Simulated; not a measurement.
# How long does r²SCAN take for Pt3In?

The system is a crystal of composition Pt3In. A relaxation of cell and atoms at the r²SCAN level (4 atoms, 10×10×10 k mesh) needed 73 s, on 1 thread of an Intel Xeon Platinum 8375C (Ice Lake). Every run below took under five minutes.

Starting cell: 4 atoms, space group Pm-3m, edges of 3.988 Å, angles of 90°, 15.86 Å³ per atom. Relaxations of cell and atoms, run with an electronic-structure code. Settings: no spin polarisation.
- PBE (plane waves to 420 eV with PAW; 9×9×9 mesh): 22 s on 1 thread of an Intel Xeon Platinum 8488C (Sapphire Rapids); relaxed volume 16.60 Å³/atom, no gap
- PBEsol (plane waves to 420 eV with PAW; 10×10×10 mesh; also fields on a grid): 19 s on 2 threads of an Arm Neoverse V1; relaxed volume 15.91 Å³/atom, no gap
- r²SCAN (plane waves to 500 eV with PAW; 10×10×10 mesh): 73 s on 1 thread of an Intel Xeon Platinum 8375C (Ice Lake); relaxed volume 16.17 Å³/atom, no gap

No ratio to PBE is drawn for r²SCAN, since the runs differ in hardware and settings.

The r²SCAN run was launched with `dft run input.yaml --threads 1 --pin off --max-ram 2560MiB --backend cpu --events-out ev --progress --plain --runs-dir out`.

Times are wall-clock times, each measured once on a host shared with other jobs, which makes it rough. The times of the program are those of a development build of December 2026. The results hold for the settings shown, and need not be converged.
